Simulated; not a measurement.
# KBr at 6 levels of theory: results, times and hardware

KBr (SMILES [Br-].[K+]) has 2 atoms, and is taken here as neutral and with spin multiplicity 1. A run at the CCSD(T)/def2-TZVPPD level (93 basis functions) needed 2.6 s, on 2 threads of an Intel Xeon 6975P-C (Granite Rapids). Every run below took under ten seconds.

No bond of normal length joins K and Br, which come within 5.70 Å. Single points, run with an electronic-structure code. Settings: def2-TZVPPD (93 functions). Each one ran with 2 threads of an Intel Xeon 6975P-C (Granite Rapids).

| Method | Energy (hartree) | Correlation energy (hartree) | HOMO–LUMO gap (eV) | Wall time | Notes |
| --- | --- | --- | --- | --- | --- |
| PBE-D4 | −3173.48148 | – | – | 1.6 s |  |
| r²SCAN-D4 | −3174.03446 | – | – | 2.5 s |  |
| B3LYP-D4 | −3174.13200 | – | – | 1.8 s |  |
| PBE0-D4 | −3173.61561 | – | 0.95 | 1.5 s |  |
| ωB97M-V | −3173.91484 | – | – | 3.8 s |  |
| CCSD(T) | −3172.05187 | −0.46385 | – | 2.6 s | 14 frozen orbitals |

On like hardware and at like settings, r²SCAN-D4 took about 1.5 times as long as PBE-D4, ωB97M-V about 2.3 times and CCSD(T) about 1.6 times.

The CCSD(T) run was launched with `dft run in.yaml --threads 2 --pin off --events-out ev --progress --plain --max-ram 5222MiB`.

Times are wall-clock times, each measured once on a host shared with other jobs, which makes it rough. The times of the program are those of a development build of December 2026. Unless noted, its times include a search for a lower state from other starts. The results hold for the settings shown, and need not be converged.
